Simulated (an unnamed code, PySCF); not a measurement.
# The cost of calculations on C3H4F2O

C3H4F2O (SMILES FC1COC1F) has 10 atoms, and is taken here as neutral and with spin multiplicity 1. A run at the CCSD(T)/def2-SVP level (104 basis functions) needed 17 s in the unnamed code, on 2 threads of an Intel Xeon at 2.5 GHz (Skylake/Cascade Lake).

Neighbour distances: C–F 1.36 to 1.37 Å, C–O 1.40 to 1.45 Å, C–C 1.53 to 1.54 Å, C–H 1.10 Å. Single points, computed with the unnamed code. Each run used 2 threads of an Intel Xeon at 2.5 GHz (Skylake/Cascade Lake).
- MP2 (def2-TZVPP, 242 functions; 6 frozen orbitals): 12 s; energy −391.00722 hartree, correlation energy −1.21731 hartree
- CCSD(T) (def2-SVP, 104 functions; 6 frozen orbitals): 17 s; energy −390.32495 hartree, correlation energy −1.00927 hartree

No cost ratio is given, since the runs differ in settings.

Another geometry was used too. Neighbour distances: C–F 1.35 to 1.36 Å, C–O 1.40 to 1.43 Å, C–C 1.53 Å, C–H 1.10 to 1.11 Å. NMR calculation with field gradients, run with PySCF 2.14.0 (with in-house routines). Settings: pcSseg-1 (122 functions); density fitting; continuum solvent, chloroform; ωB97X-D. Result: mean C shielding 90.7 ppm, mean H shielding 26.22 ppm, HOMO–LUMO gap 13.67 eV.

Another geometry was used too. Neighbour distances: C–F 1.36 Å, C–O 1.40 to 1.44 Å, C–C 1.53 to 1.54 Å, C–H 1.09 to 1.10 Å. Single point, run with the unnamed code. Settings: def2-SVP (104 functions); no search from other starts. r²SCAN-D4 took 3.3 s on 2 threads of an Intel Xeon at 2.5 GHz (Skylake/Cascade Lake). Result: energy −391.09659 hartree, HOMO–LUMO gap 8.16 eV.

The CCSD(T)/def2-SVP run was launched with `dft run input.yaml --threads 2 --pin off --max-ram 5220MiB --events-out events.jsonl --progress --plain --runs-dir runs`.

Each time is the wall time of a single run on a shared host, where other jobs can slow it. The unnamed code was a development build of December 2026, and later builds may differ in speed. Unless noted, its times include a search for a lower state from other starts. The results hold for the settings shown, and need not be converged.
